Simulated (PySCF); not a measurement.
# The cost of calculations on C4H13O3Si

C4H13O3Si (SMILES CO[SiH-](C)(OC)OC) has 21 atoms, and is taken here with a charge of −1 and with spin multiplicity 1. An NMR calculation at the PBE0/pcSseg-1 level (208 basis functions) needed 27 s in PySCF, on 1 thread of an Arm Neoverse V2.

Neighbour distances include: Si–O 1.73 to 1.83 Å, Si–C 1.92 Å, C–O 1.37 to 1.38 Å, Si–H 1.52 Å. NMR calculation, computed with PySCF 2.14.0 (with in-house routines). Settings: pcSseg-1 (208 functions); density fitting. PBE0 took 27 s on 1 thread of an Arm Neoverse V2. Result: mean C shielding 145.8 ppm, mean H shielding 28.78 ppm, HOMO–LUMO gap 7.30 eV.

The geometry is the same as above. Single point, run with PySCF 2.14.0 (with in-house routines). Settings: ma-def2-SVP (213 functions); density fitting. ωB97X-D3(BJ) took 15 s on 1 thread of an Arm Neoverse V2. Result: energy −675.32302 hartree, HOMO–LUMO gap 8.95 eV.

Times are wall-clock times, each measured once on a host shared with other jobs, which makes it rough. The results hold for the settings shown, and need not be converged.
